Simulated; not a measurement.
# W17HS36: results and run times by method

The system is a supercell of composition W17HS36 with a charge of −3 per cell. A run at the HSE06 level (54 atoms, 1×1×1 shifted k mesh) took 10 min, on 8 threads of an Arm Neoverse V2, building on an earlier run.

Cell: 54 atoms, edges of 9.381, 9.381 and 12.165 Å, angles of 90°, 90° and 120°, 17.17 Å³ per atom. Single points with forces, run with an electronic-structure code. Settings: a 1×1×1 shifted k mesh; spin-polarised; total moment held. Hardware for each run: 8 threads of an Arm Neoverse V2.
- PBE (plane waves to 550 eV with PAW (an earlier set)): 36 s; gap 0.15 eV, largest force 0.022 eV/Å, net moment 2.00 μB
- r²SCAN (plane waves to 500 eV with PAW (an earlier set)): 71 s; gap 0.32 eV, largest force 0.326 eV/Å, net moment 2.00 μB
- HSE06 (plane waves to 420 eV with PAW (an earlier set); started from an earlier run; also populations, field gradients and analysis of states): 10 min; largest force 0.559 eV/Å

No ratio to PBE is drawn for r²SCAN or HSE06, since the runs differ in settings. At one k point in this cell, the results of HSE06 may be off.

The HSE06 run was launched with `dft run input.yaml --threads 8 --pin off --max-ram 18841MiB --backend cpu --events-out ev --progress --plain --runs-dir out`.

Each time is the wall time of a single run on a host shared with other jobs, which makes it rough. The times of the program are those of a development build of December 2026. With spin, its times can include a search for a lower state. Gaps lie between the cell's highest filled and lowest empty level on the k mesh. The 1×1×1 mesh is coarse, and a denser one would cost more. Results belong to these settings; their convergence is not shown here.
